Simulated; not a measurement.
# Timings for C3H7LiO: r²SCAN, CCSD(T) and more

C3H7LiO (SMILES [Li][O]CCC) has 12 atoms, and is taken here as neutral and with spin multiplicity 1. A run at the CCSD(T)/def2-SVP level (100 basis functions) finished in 5.4 s, on 2 threads of an Intel Xeon Platinum 8488C (Sapphire Rapids). Every run below took under ten seconds.

Neighbour distances: C–O 1.38 Å, C–C 1.53 to 1.54 Å, Li–O 1.58 Å, C–H 1.09 to 1.11 Å. Single points, run with an electronic-structure code. Each one ran with 2 threads of an Intel Xeon Platinum 8488C (Sapphire Rapids).
- PBE0 (def2-TZVPD, 231 functions; also forces): 4.8 s; energy −201.13203 hartree, HOMO–LUMO gap 4.73 eV, dipole 5.36 D
- MP2 (def2-TZVPP, 241 functions; 4 frozen orbitals): 3.6 s; energy −200.90387 hartree, correlation energy −0.81505 hartree
- CCSD(T) (def2-SVP, 100 functions; 4 frozen orbitals): 5.4 s; energy −200.56239 hartree, correlation energy −0.69635 hartree

No ratio to PBE0/def2-TZVPD is drawn for MP2/def2-TZVPP or CCSD(T)/def2-SVP, since the runs differ in settings.

Another geometry was used too. Neighbour distances: C–O 1.38 Å, C–C 1.52 to 1.54 Å, Li–O 1.54 Å, C–H 1.09 to 1.10 Å. Single point, run with an electronic-structure code. Settings: def2-SVP (100 functions); no search from other starts. r²SCAN-D4 took 1.1 s on 2 threads of an Intel Xeon Platinum 8488C (Sapphire Rapids). Result: energy −201.03390 hartree.

The CCSD(T)/def2-SVP run was launched with `dft run input.yaml --threads 2 --pin off --max-ram 4350MiB --events-out events.jsonl --progress --plain --runs-dir runs`.

Each time is the wall time of a single run on a host shared with other jobs, which makes it rough. The program was a development build of December 2026, and later builds may differ in speed. Unless noted, its times include a search for a lower state from other starts. Results belong to these settings; their convergence is not shown here.
